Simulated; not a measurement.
# The cost of calculations on GeSi2H8O

GeSi2H8O (SMILES O[SiH2][GeH2][SiH3]) has 12 atoms, and is taken here as neutral and with spin multiplicity 1. A run at the CCSD(T)/def2-SVP level (122 basis functions) took 18 s, on 2 threads of an Intel Xeon Platinum 8259CL (Cascade Lake).

Neighbour distances include: Ge–Si 2.37 to 2.38 Å, Si–O 1.68 Å, Ge–H 1.54 Å, Si–H 1.49 to 1.50 Å. Single points, run with an electronic-structure code. Each run used 2 threads of an Intel Xeon Platinum 8259CL (Cascade Lake).
- MP2 (def2-TZVPP, 275 functions; 20 frozen orbitals): 14 s; energy −2733.61454 hartree, correlation energy −0.75995 hartree
- CCSD(T) (def2-SVP, 122 functions; 20 frozen orbitals): 18 s; energy −2732.97802 hartree, correlation energy −0.69647 hartree

No ratio is drawn from the two times, since the runs differ in settings.

Another geometry was used too. Neighbour distances include: Ge–Si 2.34 to 2.35 Å, Si–O 1.62 Å, Ge–H 1.52 to 1.53 Å, Si–H 1.46 to 1.47 Å. Single point, computed with an electronic-structure code. Settings: def2-SVP (122 functions); no search from other starts. r²SCAN-D4 took 1.2 s on 2 threads of an Intel Xeon 6975P-C (Granite Rapids). Result: energy −2735.44723 hartree, HOMO–LUMO gap 6.11 eV.

The CCSD(T)/def2-SVP run was launched with `dft run input.yaml --threads 2 --pin off --max-ram 4350MiB --events-out events.jsonl --progress --plain --runs-dir runs`.

Times are wall-clock times, each measured once on a host shared with other jobs, which makes it rough. The times of the program are those of a development build of December 2026. Unless noted, its times include a search for a lower state from other starts. The results hold for the settings shown, and need not be converged.
